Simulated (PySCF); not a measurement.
# C6H10Se: results and run times by method

C6H10Se (SMILES C=CC1CC(C)[Se]1) has 17 atoms, and is taken here as neutral and with spin multiplicity 1. An NMR calculation at the PBE0/pcSseg-1 level (193 basis functions) took 39 s in PySCF, on 1 thread of an Intel Xeon Platinum 8259CL (Cascade Lake).

Neighbour distances: C–Se 2.01 to 2.03 Å, C–C 1.32 to 1.53 Å, C–H 1.08 to 1.09 Å. NMR calculations, computed with PySCF 2.14.0 (with in-house routines). Settings: density fitting. Each one ran with 1 thread of an Intel Xeon Platinum 8259CL (Cascade Lake).

| Method | Basis | Mean C shielding (ppm) | Mean H shielding (ppm) | HOMO–LUMO gap (eV) | Wall time | Notes |
| --- | --- | --- | --- | --- | --- | --- |
| OPBE | def2-SVP (166 functions) | 130.6 | 28.41 | 3.31 | 45 s |  |
| PBE0 | pcSseg-1 (193 functions) | 115.8 | 28.17 | 5.24 | 39 s | also field gradients |
| mPW1PW91 | def2-SVPD (241 functions) | 128.1 | 28.37 | 5.13 | 56 s |  |

No ratio to OPBE/def2-SVP is drawn for PBE0/pcSseg-1 or mPW1PW91/def2-SVPD, since the runs differ in settings.

Times are wall-clock times, each measured once on a shared host, where other jobs can slow it. The results hold for the settings shown, and need not be converged.
